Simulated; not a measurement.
# How long does PBE0 take for Au6O2?

Au6O2 has 8 atoms, and is taken here as neutral and with spin multiplicity 3, which need not be its ground state. A run at the PBE0-D4/def2-TZVP level (302 basis functions) finished in 2.3 min, on 4 threads of an Intel Xeon Platinum 8259CL (Cascade Lake). Every run below took under five minutes.

Neighbour distances: Au–Au 2.62 to 3.07 Å, Au–O 1.92 to 2.01 Å. Single points, computed with an electronic-structure code. Settings: def2-TZVP (302 functions); unrestricted; no search from other starts; core potential. Each run used 4 threads of an Intel Xeon Platinum 8259CL (Cascade Lake).

| Method | Energy (hartree) | Wall time | Notes |
| --- | --- | --- | --- |
| PBE-D4 | −965.17189 | 26 s | started from an earlier run |
| r²SCAN-D4 | −965.33390 | 76 s | started from an earlier run |
| PBE0-D4 | −964.82243 | 2.3 min |  |

No ratio to PBE-D4 is drawn for r²SCAN-D4 or PBE0-D4, because of different settings or a start from an earlier run.

The PBE0-D4 run was launched with `dft run in.yaml --threads 4 --pin off --events-out ev --progress --plain --max-ram 4787MiB`.

Times are wall-clock times, each measured once on a shared host, where other jobs can slow it. The times of the program are those of a development build of December 2026. Results belong to these settings; their convergence is not shown here.
